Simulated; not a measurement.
# What r²SCAN and CCSD(T) cost for Si2HF

Si2HF (SMILES F[Si]#[SiH]) has 4 atoms, and is taken here as neutral and with spin multiplicity 3, which need not be its ground state. A run at the CCSD(T)/def2-TZVPP level (129 basis functions) needed 21 s, on 2 threads of an Arm Neoverse V2.

Neighbour distances: Si–Si 2.31 Å, Si–F 1.61 Å, Si–H 1.52 Å. Single point, computed with an electronic-structure code. Settings: def2-TZVPP (129 functions); unrestricted. CCSD(T) (11 frozen orbitals) took 21 s on 2 threads of an Arm Neoverse V2. Result: energy −678.39082 hartree, correlation energy −0.48439 hartree.

Another geometry was used too. Neighbour distances: Si–Si 2.28 Å, Si–F 1.68 Å, Si–H 1.52 Å. Single point, computed with an electronic-structure code. Settings: def2-SVP (55 functions); unrestricted; no search from other starts. r²SCAN-D4 took 1.4 s on 2 threads of an Arm Neoverse V2. Result: energy −678.99152 hartree.

The CCSD(T)/def2-TZVPP run was launched with `dft run input.yaml --threads 2 --pin off --max-ram 4350MiB --events-out events.jsonl --progress --plain --runs-dir runs`.

Each time is the wall time of a single run on a shared host, where other jobs can slow it. The times of the program are those of a development build of December 2026. Unless noted, its times include a search for a lower state from other starts. Results belong to these settings; their convergence is not shown here.
